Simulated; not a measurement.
What r²SCAN and CCSD(T) cost for C6H6ClNS

C6H6ClNS (SMILES CSc1ccc(Cl)nc1) has 15 atoms, and is taken here as neutral and with spin multiplicity 1. A run at the CCSD(T)/def2-SVP level (164 basis functions) finished in 73 s, on 4 threads of an Arm Neoverse V1.

Neighbour distances include: C–Cl 1.75 Å, C–S 1.77 to 1.81 Å, C–N 1.31 to 1.34 Å, C–C 1.39 to 1.41 Å. Single points, computed with an electronic-structure code. Each run used 4 threads of an Arm Neoverse V1.

Method   Basis                       Energy (hartree)  Correlation energy (hartree)  Wall time  Notes
MP2      def2-TZVPP (385 functions)  −1143.81339       −1.51875                      19 s       17 frozen orbitals
CCSD(T)  def2-SVP (164 functions)    −1143.00489       −1.32580                      73 s       17 frozen orbitals

No cost ratio is given, since the runs differ in settings.

Another geometry was used too. Neighbour distances include: C–Cl 1.72 Å, C–S 1.76 to 1.82 Å, C–N 1.31 to 1.32 Å, C–C 1.38 to 1.40 Å. Single point, computed with an electronic-structure code. Settings: def2-SVP (164 functions); no search from other starts. r²SCAN-D4 took 3.0 s on 4 threads of an Arm Neoverse V1. Result: energy −1144.69205 hartree.

The CCSD(T)/def2-SVP run was launched with:
    dft run input.yaml --threads 4 --pin off --max-ram 7830MiB --events-out events.jsonl --progress --plain --runs-dir runs

Times are wall-clock times, each measured once on a shared host, where other jobs can slow it. The program was a development build of December 2026, and later builds may differ in speed. Unless noted, its times include a search for a lower state from other starts. Results belong to these settings; their convergence is not shown here.
